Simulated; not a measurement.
# How long does CCSD(T) take for GaSiH7O4?

GaSiH7O4 has 13 atoms, and is taken here as neutral and with spin multiplicity 1. A run at the CCSD(T)/def2-SVP level (141 basis functions) took 16 s, on 2 threads of an Intel Xeon 6975P-C (Granite Rapids). Every run below took under a minute.

Neighbour distances: Ga–O 1.78 to 1.98 Å, Si–O 1.78 to 2.10 Å, Si–H 1.49 to 1.52 Å, O–H 0.96 Å. Single points, run with an electronic-structure code. Each run used 2 threads of an Intel Xeon 6975P-C (Granite Rapids).
- PBE0 (def2-SVPD, 210 functions; also forces): 6.9 s; energy −2518.35735 hartree, HOMO–LUMO gap 7.26 eV, dipole 0.66 D
- MP2 (def2-TZVPP, 312 functions; 18 frozen orbitals): 8.4 s; energy −2517.35737 hartree, correlation energy −1.34491 hartree
- CCSD(T) (def2-SVP, 141 functions; 18 frozen orbitals): 16 s; energy −2516.41194 hartree, correlation energy −1.13842 hartree

No ratio to PBE0/def2-SVPD is drawn for MP2/def2-TZVPP or CCSD(T)/def2-SVP, since the runs differ in settings.

The CCSD(T)/def2-SVP run was launched with `dft run input.yaml --threads 2 --pin off --max-ram 6090MiB --events-out events.jsonl --progress --plain --runs-dir runs`.

Times are wall-clock times, each measured once on a shared host, where other jobs can slow it. The program was a development build of December 2026, and later builds may differ in speed. Unless noted, its times include a search for a lower state from other starts. The results hold for the settings shown, and need not be converged.
